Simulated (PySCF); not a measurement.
How long does PBE0 take for C7H12OSSi?

C7H12OSSi (SMILES C[Si](C)(C)Oc1ccsc1) has 22 atoms, and is taken here as neutral and with spin multiplicity 1. An NMR calculation at the PBE0/pcSseg-1 level (244 basis functions) needed 61 s in PySCF, on 1 thread of an Intel Xeon Platinum 8488C (Sapphire Rapids). Every run below took under five minutes.

Neighbour distances include: Si–O 1.69 Å, C–S 1.71 to 1.72 Å, Si–C 1.87 Å, C–O 1.34 Å. NMR calculations, run with PySCF 2.14.0 (with in-house routines). Settings: pcSseg-1 (244 functions); density fitting. Each one ran with 1 thread of an Intel Xeon Platinum 8488C (Sapphire Rapids).

Method   Mean C shielding (ppm)  Mean H shielding (ppm)  HOMO–LUMO gap (eV)  Wall time  Notes
PBE0     109.6                   29.41                   5.92                61 s       also field gradients
ωB97X-D  108.5                   29.51                   9.42                74 s

No ratio is drawn from the two times, since the runs differ in settings.

Times are wall-clock times, each measured once on a host shared with other jobs, which makes it rough. The results hold for the settings shown, and need not be converged.
